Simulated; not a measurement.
# C5H2N2O2: results and run times by method

C5H2N2O2 (SMILES N#Cc1nc(C=O)co1) has 11 atoms, and is taken here as neutral and with spin multiplicity 1. A run at the CCSD(T)/def2-SVP level (136 basis functions) finished in 2.1 min, on 2 threads of an Intel Xeon at 2.5 GHz (Skylake/Cascade Lake). Every run below took under five minutes.

Neighbour distances: C–O 1.22 to 1.38 Å, C–N 1.17 to 1.38 Å, C–C 1.39 to 1.48 Å, C–H 1.09 to 1.13 Å. Single points, run with an electronic-structure code. Each run used 2 threads of an Intel Xeon at 2.5 GHz (Skylake/Cascade Lake).

| Method | Basis | Energy (hartree) | Correlation energy (hartree) | Wall time | Notes |
| --- | --- | --- | --- | --- | --- |
| MP2 | def2-TZVPP (307 functions) | −450.84553 | −1.60631 | 44 s | 9 frozen orbitals |
| CCSD(T) | def2-SVP (136 functions) | −450.10275 | −1.38559 | 2.1 min | 9 frozen orbitals |

No ratio is drawn from the two times, since the runs differ in settings.

Another geometry was used too. Neighbour distances: C–O 1.20 to 1.36 Å, C–N 1.14 to 1.36 Å, C–C 1.38 to 1.46 Å, C–H 1.07 to 1.10 Å. Single point, computed with an electronic-structure code. Settings: def2-SVP (136 functions); no search from other starts. r²SCAN-D4 took 8.5 s on 2 threads of an Intel Xeon at 2.5 GHz (Skylake/Cascade Lake). Result: energy −451.05056 hartree, HOMO–LUMO gap 3.53 eV.

The CCSD(T)/def2-SVP run was launched with `dft run input.yaml --threads 2 --pin off --max-ram 5220MiB --events-out events.jsonl --progress --plain --runs-dir runs`.

Each time is the wall time of a single run on a host shared with other jobs, which makes it rough. The times of the program are those of a development build of December 2026. Unless noted, its times include a search for a lower state from other starts. The results hold for the settings shown, and need not be converged.
